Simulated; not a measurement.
What PBE and PBE0 cost for CH3Cl2In

CH3Cl2In has 7 atoms, and is taken here with a charge of +1 and with spin multiplicity 2. A run at the PBE0-D4/def2-TZVP level (173 basis functions) needed 4.0 s, on 4 threads of an Arm Neoverse V2, building on an earlier run.

Neighbour distances: In–Cl 2.35 Å, In–C 2.14 Å, C–H 1.10 Å. Single points, run with an electronic-structure code. Settings: def2-TZVP (173 functions); unrestricted; no search from other starts; core potential; started from an earlier run. Each run used 4 threads of an Arm Neoverse V2.

Method     Energy (hartree)  Wall time
PBE-D4     −1149.80337       2.5 s
r²SCAN-D4  −1150.21146       6.0 s
PBE0-D4    −1149.86780       4.0 s

No ratio to PBE-D4 is drawn for r²SCAN-D4 or PBE0-D4, because of a start from an earlier run.

The PBE0-D4 run was launched with:
    dft run in.yaml --threads 4 --pin off --events-out ev --progress --plain --max-ram 3916MiB

Each time is the wall time of a single run on a shared host, where other jobs can slow it. The program was a development build of December 2026, and later builds may differ in speed. Results belong to these settings; their convergence is not shown here.
